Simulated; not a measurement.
Timings for GaAlHCl: PBE, CCSDT(Q) and more

GaAlHCl has 4 atoms, and is taken here as neutral and with spin multiplicity 5, which need not be its ground state. A run at the CCSDT(Q)/cc-pVDZ level (68 basis functions) finished in 95 s, on 1 thread of an Arm Neoverse V2. Every run below took under five minutes.

Neighbour distances: Ga–Al 2.36 Å, Al–Cl 2.10 Å, Ga–H 1.57 Å. Single points, run with an electronic-structure code. Hardware for each run: 1 thread of an Arm Neoverse V2.

Method          Basis                   Energy (hartree)  Correlation energy (hartree)  Wall time  Notes
PBE             cc-pVDZ (68 functions)  −2627.27854       –                             12 s       unrestricted
r²SCAN          cc-pVDZ (68 functions)  −2627.83074       –                             28 s       unrestricted
HF              cc-pVDZ (68 functions)  −2625.09230       –                             3.0 s      unrestricted
B3LYP           cc-pVDZ (68 functions)  −2627.96826       –                             4.9 s      unrestricted
PBE0            cc-pVDZ (68 functions)  −2627.37582       –                             5.5 s      unrestricted
ωB97M-V         cc-pVDZ (68 functions)  −2627.73245       –                             24 s       unrestricted
B2PLYP          cc-pVDZ (68 functions)  −2627.19624       –                             6.5 s      24 frozen orbitals; unrestricted
RPA@PBE         cc-pVDZ (68 functions)  −2625.45446       −0.41366                      16 s       24 frozen orbitals; unrestricted
SC-NEVPT2(6,6)  STO-3G (37 functions)   −2595.24865       –                             7.0 s      frozen core; restricted open-shell
CCSD(T)         cc-pVDZ (68 functions)  −2625.34085       −0.24855                      24 s       24 frozen orbitals; unrestricted
CCSDT(Q)        cc-pVDZ (68 functions)  −2625.34312       −0.25082                      95 s       24 frozen orbitals; unrestricted

No ratio to PBE/cc-pVDZ is drawn for the higher levels, because of different settings or searches for a lower state. CCSDT(Q)/cc-pVDZ lies 2.27 millihartree below CCSD(T)/cc-pVDZ.

The CCSDT(Q)/cc-pVDZ run was launched with:
    dft run in.yaml --threads 1 --pin off --events-out ev --progress --plain --max-ram 2393MiB

Times are wall-clock times, each measured once on a host shared with other jobs, which makes it rough. The program was a development build of December 2026, and later builds may differ in speed. Unless noted, its times include a search for a lower state from other starts. The results hold for the settings shown, and need not be converged.
